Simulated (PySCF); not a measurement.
# C6H9BFN: results and run times by method

C6H9BFN (SMILES FC[BH2-][n+]1ccccc1) has 18 atoms, and is taken here as neutral and with spin multiplicity 1. An NMR calculation at the PBE0/pcSseg-1 level (198 basis functions) needed 37 s in PySCF, on 1 thread of an Arm Neoverse V1. Every run below took under five minutes.

Neighbour distances include: C–F 1.41 Å, C–N 1.34 Å, B–N 1.61 Å, C–C 1.39 Å. NMR calculations, computed with PySCF 2.14.0 (with in-house routines). Settings: pcSseg-1 (198 functions); density fitting. Each run used 1 thread of an Arm Neoverse V1.
- KT2: 62 s; mean C shielding 59.2 ppm, mean H shielding 24.97 ppm, HOMO–LUMO gap 3.18 eV
- PBE0 (continuum solvent, methanol): 37 s; mean C shielding 49.5 ppm, mean H shielding 24.84 ppm, HOMO–LUMO gap 6.03 eV

No ratio is drawn from the two times, since the runs differ in settings.

Times are wall-clock times, each measured once on a host shared with other jobs, which makes it rough. The results hold for the settings shown, and need not be converged.
